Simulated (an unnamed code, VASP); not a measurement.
# Ag2ZnGeSe4: results and run times by method

The system is a crystal of composition Ag2ZnGeSe4. A run at the r²SCAN level (8 atoms, 6×6×6 k mesh) took 62 s in the unnamed code, on 2 threads of an Arm Neoverse V2.

Cell: 8 atoms, space group I-4, edges of 6.956 Å, angles of 128.9°, 128.9° and 75.2°, 24.83 Å³ per atom. Single points with forces, stress and bands on a path, run with the unnamed code. Settings: a 6×6×6 k mesh; no spin polarisation. Hardware for each run: 2 threads of an Arm Neoverse V2.
- PBE (plane waves to 420 eV with PAW): 31 s; gap 0.26 eV, pressure 1.9 GPa, largest force 0.248 eV/Å
- r²SCAN (plane waves to 500 eV with PAW): 62 s; gap 0.68 eV, pressure 0.0 GPa, largest force 0.001 eV/Å

No cost ratio is given, since the runs differ in settings.

Starting cell: 8 atoms, space group I-4, edges of 6.942 Å, angles of 129.7°, 129.7° and 74°, 24.18 Å³ per atom. Relaxation of cell and atoms, run with VASP 6.6.1. Settings: plane waves to 550 eV with PAW (Ag, Ge_d, Se, Zn); a 6×6×6 k mesh; no spin polarisation. r²SCAN+rVV10 result: relaxed volume 24.45 Å³/atom, gap 0.64 eV.

r²SCAN+rVV10 includes a first relaxation with PBE.

The r²SCAN run was launched with `dft run input.yaml --threads 2 --pin off --max-ram 3686MiB --backend cpu --events-out ev --progress --plain --runs-dir out`.

Times are wall-clock times, each measured once on a shared host, where other jobs can slow it. The times of the unnamed code are those of a development build of December 2026. Gaps are read on the k mesh, which can miss the band edges. The results hold for the settings shown, and need not be converged.
